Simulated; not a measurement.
S5 at 8 levels of theory: results, times and hardware

S5 has 5 atoms, and is taken here with a charge of +1 and with spin multiplicity 2. A run at the CCSD(T)/def2-TZVP level (185 basis functions) took 1.8 min, on 4 threads of an AMD EPYC 7B13 (Zen 3), building on an earlier run.

Neighbour distances: S–S 1.92 to 2.20 Å. Single points, run with an electronic-structure code. Settings: def2-TZVP (185 functions); unrestricted; no search from other starts; started from an earlier run. Each one ran with 4 threads of an AMD EPYC 7B13 (Zen 3).

Method     Energy (hartree)  Correlation energy (hartree)  Wall time  Notes
PBE-D4     −1989.91203       –                             2.9 s      also forces
r²SCAN-D4  −1990.59564       –                             5.5 s
HF         −1987.39170       –                             8.5 s
HSE06-D4   −1989.99264       –                             4.9 s
PBE0-D4    −1990.02687       –                             5.0 s
ωB97M-V    −1990.59463       –                             16 s
RPA@PBE    −1988.68919       −1.42335                      3.6 s      25 frozen orbitals
CCSD(T)    −1988.31985       −0.92815                      1.8 min    25 frozen orbitals

No ratio to PBE-D4 is drawn for the higher levels, since the runs differ in settings. ⟨S²⟩ of the unrestricted determinant reaches 1.67, against 0.75 for a pure spin state. The T1 diagnostic reaches 0.058, so coupled cluster is less dependable here than usual.

The CCSD(T) run was launched with:
    dft run in.yaml --threads 4 --pin off --events-out ev --progress --plain --max-ram 4787MiB

Each time is the wall time of a single run on a shared host, where other jobs can slow it. The program was a development build of December 2026, and later builds may differ in speed. The results hold for the settings shown, and need not be converged.
